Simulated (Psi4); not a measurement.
# CuH2OF at 4 levels of theory: results, times and hardware

CuH2OF has 5 atoms, and is taken here with a charge of −1 and with spin multiplicity 2. A run at the B2PLYP/def2-SVPD level (96 basis functions) took 17 s in Psi4, on 1 thread of an Intel Xeon 6975P-C (Granite Rapids). Every run below took under a minute.

Neighbour distances: Cu–F 1.75 Å, Cu–O 1.93 Å, O–H 0.96 Å. Single points, run with Psi4 1.11. Settings: unrestricted. Each one ran with 1 thread of an Intel Xeon 6975P-C (Granite Rapids).
- HF (3-21G, 49 functions; also forces): 1.9 s; energy −1805.26593 hartree
- B3LYP (6-31G*, 73 functions; Cartesian functions; also forces): 16 s; energy −1816.51584 hartree
- HSE06 (def2-SVPD, 96 functions; also forces): 37 s; energy −1816.08317 hartree
- B2PLYP (def2-SVPD, 96 functions; 7 frozen orbitals; density fitting for correlation): 17 s; energy −1816.04341 hartree

No ratio to HF/3-21G is drawn for B3LYP/6-31G*, HSE06/def2-SVPD or B2PLYP/def2-SVPD, since the runs differ in settings. The highest filled level lies above zero in at least one run, where the extra charge is then held only by the finite basis.

The B2PLYP/def2-SVPD run was launched with `psi4 calc.inp calc.out -n 1`.

Each time is the wall time of a single run on a host shared with other jobs, which makes it rough. Results belong to these settings; their convergence is not shown here.
